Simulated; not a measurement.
C4H3BCl2 at 2 levels of theory: results, times and hardware

C4H3BCl2 (SMILES ClC1=C(Cl)C=CB1) has 10 atoms, and is taken here as neutral and with spin multiplicity 1. A run at the r²SCAN-D4/def2-SVP level (121 basis functions) took 1.4 s, on 2 threads of an Intel Xeon 6975P-C (Granite Rapids).

Neighbour distances include: C–Cl 1.70 to 1.72 Å, C–C 1.34 to 1.49 Å, B–C 1.57 Å, C–H 1.08 Å. Single points, run with an electronic-structure code. Each one ran with 2 threads of an Intel Xeon 6975P-C (Granite Rapids).

Method     Basis                     Energy (hartree)  HOMO–LUMO gap (eV)  Wall time  Notes
r²SCAN-D4  def2-SVP (121 functions)  −1098.83031       1.55                1.4 s      no search from other starts
HF         STO-3G (46 functions)     −1084.82250       –                   0.20 s

No ratio is drawn from the two times, since the runs differ in settings.

The r²SCAN-D4/def2-SVP run was launched with:
    dft run input.yaml --threads 2 --pin off --max-ram 5220MiB --events-out events.jsonl --progress --plain --runs-dir runs

Each time is the wall time of a single run on a host shared with other jobs, which makes it rough. The times of the program are those of a development build of December 2026. Unless noted, its times include a search for a lower state from other starts. The results hold for the settings shown, and need not be converged.
